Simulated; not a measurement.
# C3H7GaN2 at 3 levels of theory: results, times and hardware

C3H7GaN2 has 13 atoms, and is taken here as neutral and with spin multiplicity 1. A run at the CCSD(T)/def2-SVP level (137 basis functions) finished in 39 s, on 2 threads of an AMD EPYC 7R43 (Zen 3). Every run below took under a minute.

Neighbour distances include: Ga–N 2.15 Å, Ga–C 1.95 to 1.96 Å, C–N 1.17 to 1.51 Å, N–H 1.02 Å. Single points, computed with an electronic-structure code. Each one ran with 2 threads of an AMD EPYC 7R43 (Zen 3).

| Method | Basis | Energy (hartree) | Correlation energy (hartree) | Wall time | Notes |
| --- | --- | --- | --- | --- | --- |
| MP2 | def2-TZVPP (301 functions) | −2151.04738 | −1.13574 | 12 s | 14 frozen orbitals |
| CCSD(T) | def2-SVP (137 functions) | −2150.42315 | −1.02197 | 39 s | 14 frozen orbitals |

No cost ratio is given, since the runs differ in settings.

Another geometry was used too. Neighbour distances include: Ga–N 2.21 Å, Ga–C 1.99 to 2.02 Å, C–N 1.15 to 1.52 Å, N–H 1.02 Å. Single point, computed with an electronic-structure code. Settings: def2-SVP (137 functions); no search from other starts. r²SCAN-D4 took 2.0 s on 2 threads of an AMD EPYC 7R43 (Zen 3). Result: energy −2152.31201 hartree, HOMO–LUMO gap 5.17 eV.

The CCSD(T)/def2-SVP run was launched with `dft run input.yaml --threads 2 --pin off --max-ram 5220MiB --events-out events.jsonl --progress --plain --runs-dir runs`.

Each time is the wall time of a single run on a host shared with other jobs, which makes it rough. The program was a development build of December 2026, and later builds may differ in speed. Unless noted, its times include a search for a lower state from other starts. Results belong to these settings; their convergence is not shown here.
